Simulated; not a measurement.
# What PBE and CCSD(T) cost for CuAl6

CuAl6 has 7 atoms, and is taken here with a charge of −1 and with spin multiplicity 1. A run at the CCSD(T)/def2-SVPD level (178 basis functions) finished in 61 s, on 4 threads of an Arm Neoverse N1, building on an earlier run.

Neighbour distances: Cu–Al 2.41 Å, Al–Al 2.64 to 2.95 Å. Single points, computed with an electronic-structure code. Settings: no search from other starts; started from an earlier run. Each one ran with 4 threads of an Arm Neoverse N1.

| Method | Basis | Energy (hartree) | Correlation energy (hartree) | HOMO–LUMO gap (eV) | Wall time | Notes |
| --- | --- | --- | --- | --- | --- | --- |
| LDA | def2-TZVPD (306 functions) | −3086.33627 | – | 1.41 | 6.5 s |  |
| PBE-D4 | def2-TZVPD (306 functions) | −3094.29951 | – | 1.42 | 15 s | also forces |
| r²SCAN-D4 | def2-TZVPD (306 functions) | −3095.14130 | – | 1.59 | 31 s |  |
| CAM-B3LYP-D4 | def2-TZVPD (306 functions) | −3095.34322 | – | 4.13 | 40 s |  |
| HSE06-D4 | def2-TZVPD (306 functions) | −3094.35480 | – | 1.89 | 24 s |  |
| PBE0-D4 | def2-TZVPD (306 functions) | −3094.39003 | – | 2.57 | 33 s |  |
| MP2 | def2-TZVPD (306 functions) | −3091.49279 | −1.04915 | – | 30 s | 39 frozen orbitals |
| CCSD(T) | def2-SVPD (178 functions) | −3090.57967 | −0.86035 | – | 61 s | 39 frozen orbitals |

No ratio to PBE-D4/def2-TZVPD is drawn for the higher levels, since the runs differ in settings.

The CCSD(T)/def2-SVPD run was launched with `dft run in.yaml --threads 4 --pin off --events-out ev --progress --plain --max-ram 4787MiB`.

Times are wall-clock times, each measured once on a shared host, where other jobs can slow it. The times of the program are those of a development build of December 2026. Results belong to these settings; their convergence is not shown here.
